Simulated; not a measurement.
# What PBEsol and HSE06 cost for CrZn31Se32

The system is a supercell of composition CrZn31Se32 with a charge of +2 per cell. A run at the HSE06 level (64 atoms, 1×1×1 shifted k mesh) finished in 61 s, on one NVIDIA GB200 GPU and 8 threads of an Arm Neoverse V2. Every run below took under five minutes.

Cell: 64 atoms, edges of 11.267 Å, angles of 90°, 22.35 Å³ per atom. Single point with forces, populations and analysis of states, computed with an electronic-structure code. Settings: plane waves to 420 eV with PAW; a 1×1×1 shifted k mesh; no spin polarisation; symmetry off. HSE06 took 61 s on one NVIDIA GB200 GPU and 8 threads of an Arm Neoverse V2. Result: gap 1.35 eV, largest force 0.116 eV/Å.

Starting cell: 64 atoms, edges of 11.267 Å, angles of 90°, 22.35 Å³ per atom. Its atoms' positions may differ from those above. Relaxation of the atoms, computed with an electronic-structure code. Further output: populations. Settings: plane waves to 420 eV with PAW; a 1×1×1 shifted k mesh; no spin polarisation; symmetry off. PBEsol took 6.9 s on one NVIDIA GB200 GPU and 8 threads of an Arm Neoverse V2. Result: no gap.

The HSE06 run was launched with `dft run in.yaml --threads 8 --pin off --max-ram 118750MiB --runs-dir r --events-out ev --progress --plain --backend cuda --devices 0, --max-vram 170GiB`.

Times are wall-clock times, each measured once on a shared host, where other jobs can slow it. Other jobs may have used the GPU too. The times of the program are those of a development build of December 2026. Gaps lie between the cell's highest filled and lowest empty level on the k mesh. The 1×1×1 mesh is coarse, and a denser one would cost more. The results hold for the settings shown, and need not be converged.
